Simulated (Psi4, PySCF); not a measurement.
C3H6: results and run times by method

C3H6 (SMILES C[C+]C) has 9 atoms, and is taken here with a charge of +1 and with spin multiplicity 2. A run at the HSE06/def2-TZVP level (129 basis functions) took 8.3 s in PySCF, on 1 thread of an Arm Neoverse V1.

Neighbour distances: C–C 1.41 Å, C–H 1.11 Å. Single points, run with PySCF 2.14.0 (with in-house routines). Settings: unrestricted; density fitting. Each run used 1 thread of an Arm Neoverse V1.

Method       Basis                       Energy (hartree)  Wall time
OPBE         def2-TZVP (129 functions)   −117.52554        6.3 s
HSE06        def2-TZVP (129 functions)   −117.42861        8.3 s
PBE0-D3(BJ)  ma-def2-SVP (84 functions)  −117.29634        1.9 s

On like hardware and at like settings, HSE06/def2-TZVP took about 1.3 times as long as OPBE/def2-TZVP. No ratio to OPBE/def2-TZVP is drawn for PBE0-D3(BJ)/ma-def2-SVP, since the runs differ in settings.

Another geometry was used too. Neighbour distances: C–C 1.45 Å, C–H 1.09 to 1.10 Å. Single points, run with Psi4 1.11. Settings: cc-pVDZ (72 functions); unrestricted. Each run used 1 thread of an Intel Xeon Platinum 8259CL (Cascade Lake).

Method  Energy (hartree)  Notes
r²SCAN  −117.44985        also forces
B3LYP   −117.52550

The B3LYP/cc-pVDZ run was launched with:
    python calc.py

Each time is the wall time of a single run on a host shared with other jobs, which makes it rough. Results belong to these settings; their convergence is not shown here.
